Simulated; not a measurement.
# AlSnSi2H4: results and run times by method

AlSnSi2H4 has 8 atoms, and is taken here with a charge of +1 and with spin multiplicity 1. A run at the CCSD(T)/def2-SVP level (100 basis functions) took 6.9 s, on 2 threads of an Arm Neoverse V2. Every run below took under a minute.

Neighbour distances include: Sn–Si 2.62 to 3.02 Å, Si–Si 2.39 Å, Al–Si 2.30 Å, Si–H 1.48 to 1.57 Å. Single points, run with an electronic-structure code. Settings: core potential. Each one ran with 2 threads of an Arm Neoverse V2.
- PBE0 (def2-TZVPD, 221 functions; also forces): 12 s; energy −1037.52328 hartree, HOMO–LUMO gap 3.16 eV
- MP2 (def2-TZVPP, 232 functions; 19 frozen orbitals): 8.7 s; energy −1035.83170 hartree, correlation energy −0.61109 hartree
- CCSD(T) (def2-SVP, 100 functions; 19 frozen orbitals): 6.9 s; energy −1035.33081 hartree, correlation energy −0.40748 hartree

No ratio to PBE0/def2-TZVPD is drawn for MP2/def2-TZVPP or CCSD(T)/def2-SVP, since the runs differ in settings.

The CCSD(T)/def2-SVP run was launched with `dft run input.yaml --threads 2 --pin off --max-ram 4350MiB --events-out events.jsonl --progress --plain --runs-dir runs`.

Times are wall-clock times, each measured once on a shared host, where other jobs can slow it. The program was a development build of December 2026, and later builds may differ in speed. Unless noted, its times include a search for a lower state from other starts. The results hold for the settings shown, and need not be converged.
